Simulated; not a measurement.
# Timings for BSO2: r²SCAN, CCSD(T) and more

BSO2 (SMILES [O-]B1OS1) has 4 atoms, and is taken here with a charge of −1 and with spin multiplicity 1. A run at the CCSD(T)/def2-SVPD level (93 basis functions) finished in 16 s, on 1 thread of an Intel Xeon at 2.5 GHz (Skylake/Cascade Lake). Every run below took under a minute.

Neighbour distances: S–O 1.82 Å, B–S 2.10 Å, B–O 1.24 to 1.34 Å. Single points, computed with an electronic-structure code. Each one ran with 1 thread of an Intel Xeon at 2.5 GHz (Skylake/Cascade Lake).
- PBE0 (def2-TZVPD, 163 functions; also forces): 9.6 s; energy −573.36403 hartree, HOMO–LUMO gap 4.48 eV
- MP2 (def2-TZVPPD, 168 functions; 8 frozen orbitals): 13 s; energy −572.86361 hartree, correlation energy −0.74372 hartree
- CCSD(T) (def2-SVPD, 93 functions; 8 frozen orbitals): 16 s; energy −572.43067 hartree, correlation energy −0.64539 hartree

No ratio to PBE0/def2-TZVPD is drawn for MP2/def2-TZVPPD or CCSD(T)/def2-SVPD, since the runs differ in settings. A busy host probably lengthened the run of CCSD(T)/def2-SVPD.

Another geometry was used too. Neighbour distances: S–O 1.78 Å, B–S 2.11 Å, B–O 1.22 to 1.32 Å. Single point, run with an electronic-structure code. Settings: def2-SVPD (93 functions); no search from other starts. r²SCAN-D4 took 5.2 s on 1 thread of an Intel Xeon at 2.5 GHz (Skylake/Cascade Lake). Result: energy −573.24999 hartree.

A busy host probably lengthened the run of r²SCAN-D4.

The CCSD(T)/def2-SVPD run was launched with `dft run input.yaml --threads 1 --pin off --max-ram 2610MiB --events-out events.jsonl --progress --plain --runs-dir runs`.

Each time is the wall time of a single run on a host shared with other jobs, which makes it rough. The times of the program are those of a development build of December 2026. Unless noted, its times include a search for a lower state from other starts. Results belong to these settings; their convergence is not shown here.
